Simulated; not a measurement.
# CH2SeSi: results and run times by method

CH2SeSi (SMILES [SiH2]=C=[Se]) has 5 atoms, and is taken here as neutral and with spin multiplicity 1. A run at the CCSD(T)/def2-TZVPP level (149 basis functions) took 9.0 s, on 2 threads of an AMD EPYC 9R45 (Zen 5). Every run below took under ten seconds.

Neighbour distances: C–Se 1.68 Å, Si–C 1.76 Å, Si–H 1.49 Å. Single points, run with an electronic-structure code. Settings: def2-TZVPP (149 functions). Hardware for each run: 2 threads of an AMD EPYC 9R45 (Zen 5).

| Method | Energy (hartree) | Correlation energy (hartree) | HOMO–LUMO gap (eV) | Wall time | Notes |
| --- | --- | --- | --- | --- | --- |
| PBE-D4 | −2729.73067 | – | – | 0.80 s |  |
| r²SCAN-D4 | −2730.22069 | – | – | 1.5 s |  |
| B3LYP-D4 | −2730.34514 | – | – | 0.85 s |  |
| PBE0-D4 | −2729.82298 | – | 2.78 | 0.85 s |  |
| ωB97M-V | −2730.09785 | – | – | 2.5 s |  |
| CCSD(T) | −2728.31188 | −0.60070 | – | 9.0 s | 15 frozen orbitals |

At the same numerical settings on the same kind of machine, ωB97M-V took about 1.7 times as long as r²SCAN-D4, and CCSD(T) about 6.0 times. No ratio to r²SCAN-D4 is drawn for B3LYP-D4 or PBE0-D4, because of a very short run.

The CCSD(T) run was launched with `dft run in.yaml --threads 2 --pin off --events-out ev --progress --plain --max-ram 4352MiB`.

Each time is the wall time of a single run on a host shared with other jobs, which makes it rough. The program was a development build of December 2026, and later builds may differ in speed. Unless noted, its times include a search for a lower state from other starts. The results hold for the settings shown, and need not be converged.
